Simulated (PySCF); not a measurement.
How long does PBE0 take for CH7LiO2?

CH7LiO2 has 11 atoms, and is taken here as neutral and with spin multiplicity 1. An NMR calculation at the PBE0/pcSseg-2 level (227 basis functions) finished in 25 s in PySCF, on 1 thread of an AMD EPYC 7R43 (Zen 3). Every run below took under a minute.

Neighbour distances include: Li–O 1.70 to 1.92 Å, Li–C 2.42 Å, O–H 0.95 to 1.03 Å, C–H 1.10 to 1.11 Å. TDDFT calculation with polarisability, run with PySCF 2.14.0 (with in-house routines). Settings: def2-SVPD (134 functions); density fitting. CAM-B3LYP (6 singlets and 2 triplets) took 11 s on 1 thread of an AMD EPYC 7R43 (Zen 3). Result: lowest singlet excitation 5.72 eV, HOMO–LUMO gap 8.33 eV.

The geometry is the same as above. NMR calculation with field gradients, run with PySCF 2.14.0 (with in-house routines). Settings: pcSseg-2 (227 functions); density fitting. PBE0 took 25 s on 1 thread of an AMD EPYC 7R43 (Zen 3). Result: mean C shielding 190.8 ppm, mean H shielding 29.28 ppm, HOMO–LUMO gap 6.29 eV.

Times are wall-clock times, each measured once on a host shared with other jobs, which makes it rough. The results hold for the settings shown, and need not be converged.
